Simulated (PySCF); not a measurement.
# How long does PBE0 take for C7H9FO?

C7H9FO (SMILES O=C1CC2CC(F)C1C2) has 18 atoms, and is taken here as neutral and with spin multiplicity 1. An NMR calculation at the PBE0/pcSseg-1 level (198 basis functions) needed 33 s in PySCF, on 1 thread of an Arm Neoverse V1. Every run below took under a minute.

Neighbour distances: C–F 1.38 Å, C–O 1.20 Å, C–C 1.52 to 1.54 Å, C–H 1.09 Å. NMR calculations with field gradients, computed with PySCF 2.14.0 (with in-house routines). Settings: density fitting. Each run used 1 thread of an Arm Neoverse V1.
- OLYP (6-31G*, 144 functions; also a triplet excitation): 37 s; mean C shielding 121.3 ppm, mean H shielding 30.03 ppm, HOMO–LUMO gap 3.87 eV
- PBE0 (pcSseg-1, 198 functions): 33 s; mean C shielding 109.9 ppm, mean H shielding 29.30 ppm, HOMO–LUMO gap 6.49 eV

No cost ratio is given, since the runs differ in settings.

Times are wall-clock times, each measured once on a host shared with other jobs, which makes it rough. Results belong to these settings; their convergence is not shown here.
